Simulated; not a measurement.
# The cost of calculations on C2H10N2Si2

C2H10N2Si2 (SMILES C=CN([SiH3])[SiH2]N) has 16 atoms, and is taken here as neutral and with spin multiplicity 1. A run at the CCSD(T)/def2-SVP level (142 basis functions) needed 12 s, on 2 threads of an Intel Xeon 6975P-C (Granite Rapids). Every run below took under a minute.

Neighbour distances include: Si–N 1.74 to 1.79 Å, C–N 1.41 Å, C–C 1.35 Å, Si–H 1.50 to 1.51 Å. Single points, computed with an electronic-structure code. Hardware for each run: 2 threads of an Intel Xeon 6975P-C (Granite Rapids).

| Method | Basis | Energy (hartree) | Correlation energy (hartree) | Wall time | Notes |
| --- | --- | --- | --- | --- | --- |
| MP2 | def2-TZVPP (348 functions) | −769.47398 | −1.00451 | 9.0 s | 14 frozen orbitals |
| CCSD(T) | def2-SVP (142 functions) | −768.94987 | −0.90984 | 12 s | 14 frozen orbitals |

No cost ratio is given, since the runs differ in settings.

Another geometry was used too. Neighbour distances include: Si–N 1.72 to 1.76 Å, C–N 1.38 Å, C–C 1.33 Å, Si–H 1.46 Å. Single point, run with an electronic-structure code. Settings: def2-SVP (142 functions); no search from other starts. r²SCAN-D4 took 1.6 s on 2 threads of an Intel Xeon 6975P-C (Granite Rapids). Result: energy −770.26288 hartree, HOMO–LUMO gap 5.18 eV.

The CCSD(T)/def2-SVP run was launched with `dft run input.yaml --threads 2 --pin off --max-ram 5220MiB --events-out events.jsonl --progress --plain --runs-dir runs`.

Times are wall-clock times, each measured once on a host shared with other jobs, which makes it rough. The times of the program are those of a development build of December 2026. Unless noted, its times include a search for a lower state from other starts. Results belong to these settings; their convergence is not shown here.
